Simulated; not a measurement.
# C16: results and run times by method

The system is an interface cell of composition C16. A run at the HSE06 level (16 atoms, 9×9×2 k mesh) needed 50 s, on one NVIDIA H100 GPU and 2 threads of an AMD EPYC 7R13 (Zen 3). Every run below took under five minutes.

Cell: 16 atoms, edges of 2.526, 2.526 and 16.551 Å, angles of 90°, 90° and 120°. Single points, computed with an electronic-structure code. Settings: plane waves to 420 eV with PAW (an earlier set); no spin polarisation. Hardware for each run: one NVIDIA H100 GPU and 2 threads of an AMD EPYC 7R13 (Zen 3).
- PBE-D3(BJ) (12×12×2 mesh; also forces): 3.7 s; gap 4.25 eV, largest force 0.008 eV/Å
- HSE06 (9×9×2 mesh): 50 s; gap 5.42 eV

No cost ratio is given, since the runs differ in settings.

Another structure of this composition, at the start: 16 atoms, edges of 2.516, 2.516 and 16.433 Å, angles of 90°, 90° and 120°. Relaxation of the atoms and part of the cell, computed with an electronic-structure code. Settings: plane waves to 500 eV with PAW (an earlier set); a 10×10×2 k mesh; no spin polarisation. r²SCAN+rVV10 took 64 s on one NVIDIA H100 GPU and 2 threads of an AMD EPYC 7R13 (Zen 3). Result: gap 4.50 eV.

Each time is the wall time of a single run on a host shared with other jobs, which makes it rough. Other jobs may have used the GPU too. The program was a development build of December 2026, and later builds may differ in speed. Gaps lie between the cell's highest filled and lowest empty level on the k mesh. The results hold for the settings shown, and need not be converged.
